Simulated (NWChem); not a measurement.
# Timings for NaH: PBE, CCSD(T) and more

NaH has 2 atoms, and is taken here with a charge of −1 and with spin multiplicity 2. A run at the CCSD(T)/def2-TZVPPD level (52 basis functions) took 18 s in NWChem, on 1 thread of an Intel Xeon Platinum 8488C (Sapphire Rapids). Every run below took under a minute.

Neighbour distances: Na–H 1.89 Å. Single points, run with NWChem 7.3.0. Settings: def2-TZVPPD (52 functions); unrestricted. Each one ran with 1 thread of an Intel Xeon Platinum 8488C (Sapphire Rapids).

| Method | Energy (hartree) | Correlation energy (hartree) | Wall time | Notes |
| --- | --- | --- | --- | --- |
| PBE | −162.74082 | – | 7.8 s |  |
| revPBE | −162.82164 | – | 7.8 s |  |
| TPSS | −162.87541 | – | 11 s |  |
| r²SCAN | −162.82574 | – | 9.0 s |  |
| HF | −162.39293 | – | 3.9 s |  |
| B3LYP | −162.87924 | – | 7.2 s |  |
| PBE0 | −162.75512 | – | 6.6 s |  |
| MP2 | −162.58543 | −0.19250 | 4.8 s | 1 frozen orbital |
| CCSD(T) | −162.60241 | −0.20948 | 18 s | 1 frozen orbital |

With matching settings and hardware, r²SCAN took about 1.2 times as long as revPBE, and PBE0 about 0.85 times. A ratio under one can come from fewer iterations or a quieter host. No ratio to revPBE is drawn for B3LYP, MP2 or CCSD(T), because of different settings or possibly different loads on the hosts. The highest filled level lies above zero in at least one run, where the extra charge is then held only by the finite basis. MP2 gives 92 % of the correlation energy of CCSD(T).

The CCSD(T) run was launched with `nwchem hna.nw > hna.out`.

Each time is the wall time of a single run on a host shared with other jobs, which makes it rough. The results hold for the settings shown, and need not be converged.
